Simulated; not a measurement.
InAlNH2Cl: results and run times by method

InAlNH2Cl has 6 atoms, and is taken here as neutral and with spin multiplicity 1. A run at the CCSD(T)/def2-SVP level (86 basis functions) took 4.5 s, on 1 thread of an Intel Xeon 6975P-C (Granite Rapids). Every run below took under ten seconds.

Neighbour distances include: In–Cl 2.71 Å, In–N 2.38 Å, Al–Cl 2.43 Å, Al–N 1.99 Å. Single points, computed with an electronic-structure code. Settings: core potential. Each one ran with 1 thread of an Intel Xeon 6975P-C (Granite Rapids).

Method   Basis                       Energy (hartree)  Correlation energy (hartree)  Wall time  Notes
MP2      def2-TZVPP (193 functions)  −947.14975        −0.74974                      5.7 s      15 frozen orbitals
CCSD(T)  def2-SVP (86 functions)     −946.57657        −0.48612                      4.5 s      15 frozen orbitals

No ratio is drawn from the two times, since the runs differ in settings.

The CCSD(T)/def2-SVP run was launched with:
    dft run input.yaml --threads 1 --pin off --max-ram 2610MiB --events-out events.jsonl --progress --plain --runs-dir runs

Times are wall-clock times, each measured once on a host shared with other jobs, which makes it rough. The times of the program are those of a development build of December 2026. Unless noted, its times include a search for a lower state from other starts. The results hold for the settings shown, and need not be converged.
